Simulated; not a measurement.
How long does r²SCAN take for CrSb4?

The system is a crystal of composition CrSb4. A run at the r²SCAN level (10 atoms, 4×4×4 k mesh) took 2.4 min, on 2 threads of an Arm Neoverse V2.

Starting cell: 10 atoms, space group C2/c, edges of 7.171, 7.171 and 7.293 Å, angles of 99.3°, 99.3° and 127.2°, 27.86 Å³ per atom. Relaxation of cell and atoms, computed with an electronic-structure code. Further output: populations. Settings: plane waves to 420 eV with PAW; an 8×8×6 k mesh; spin-polarised. PBE took 14 min on 2 threads of an Intel Xeon Platinum 8259CL (Cascade Lake). Result: relaxed volume 27.91 Å³/atom, no gap, net moment 5.04 μB.

Another cell: 10 atoms, space group C2/c, edges of 6.965, 6.965 and 6.599 Å, angles of 98.8°, 98.8° and 129°, 23.25 Å³ per atom. Single point with forces, stress and populations, run with an electronic-structure code. Settings: plane waves to 500 eV with PAW; a 4×4×4 k mesh; spin-polarised. r²SCAN took 2.4 min on 2 threads of an Arm Neoverse V2. Result: no gap, pressure 27.7 GPa, largest force 6.063 eV/Å, net moment 6.76 μB.

The forces show that the atoms are well away from equilibrium.

The r²SCAN run was launched with:
    dft run input.yaml --threads 2 --pin off --max-ram 5120MiB --backend cpu --events-out ev --progress --plain --runs-dir out

Times are wall-clock times, each measured once on a shared host, where other jobs can slow it. The program was a development build of December 2026, and later builds may differ in speed. With spin, its times can include a search for a lower state. Some runs may not have reached the lowest state. Results belong to these settings; their convergence is not shown here.
